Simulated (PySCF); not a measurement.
# Timings for Ce2S3: revPBE, B3LYP and more

Ce2S3 has 5 atoms, and is taken here as neutral and with spin multiplicity 1. A run at the B3LYP level (120 basis functions) finished in 9.1 s in PySCF, on 2 threads of an Arm Neoverse V1, building on an earlier run.

Neighbour distances: Ce–Ce 4.96 Å, Ce–S 2.42 to 2.68 Å. Single points with forces, run with PySCF 2.14.0. Settings: Ce lcecp-1-SVP with ECP47, S def2-SVP (120 functions); density fitting; one f electron in the core, outside the multiplicity; started from an earlier run. Each one ran with 2 threads of an Arm Neoverse V1.
- revPBE: 9.8 s; energy −1258.73889 hartree, HOMO–LUMO gap 1.77 eV, dipole 11.26 D
- M06-L: 12 s; energy −1258.87176 hartree, HOMO–LUMO gap 2.59 eV, dipole 12.44 D
- B3LYP: 9.1 s; energy −1258.93370 hartree, HOMO–LUMO gap 2.78 eV, dipole 11.90 D
- ωB97X: 13 s; energy −1258.83190 hartree, HOMO–LUMO gap 6.94 eV, dipole 13.46 D

No ratio to revPBE is drawn for M06-L, B3LYP or ωB97X, because of a start from an earlier run.

The B3LYP run was launched with `OMP_NUM_THREADS=2 python run.py`.

Times are wall-clock times, each measured once on a shared host, where other jobs can slow it. Results belong to these settings; their convergence is not shown here.
